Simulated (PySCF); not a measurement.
# What CAM-B3LYP and PBE0 cost for C8H6OS

C8H6OS (SMILES c1csc(-c2ccoc2)c1) has 16 atoms, and is taken here as neutral and with spin multiplicity 1. An NMR calculation at the PBE0/pcSseg-1 level (207 basis functions) finished in 68 s in PySCF, on 1 thread of an AMD EPYC.

Neighbour distances: C–S 1.72 to 1.73 Å, C–O 1.35 Å, C–C 1.36 to 1.45 Å, C–H 1.09 Å. TDDFT calculation with polarisability, run with PySCF 2.14.0 (with in-house routines). Settings: def2-SVPD (258 functions); density fitting; continuum solvent, dichloromethane. CAM-B3LYP (6 singlets) took 1.9 min on 1 thread of an AMD EPYC. Result: lowest singlet excitation 4.56 eV, HOMO–LUMO gap 7.29 eV.

The geometry is the same as above. NMR calculation, run with PySCF 2.14.0 (with in-house routines). Settings: pcSseg-1 (207 functions); density fitting; continuum solvent, tetrahydrofuran. PBE0 took 68 s on 1 thread of an AMD EPYC. Result: mean C shielding 51.3 ppm, mean H shielding 23.78 ppm, HOMO–LUMO gap 5.16 eV.

Each time is the wall time of a single run on a shared host, where other jobs can slow it. Results belong to these settings; their convergence is not shown here.
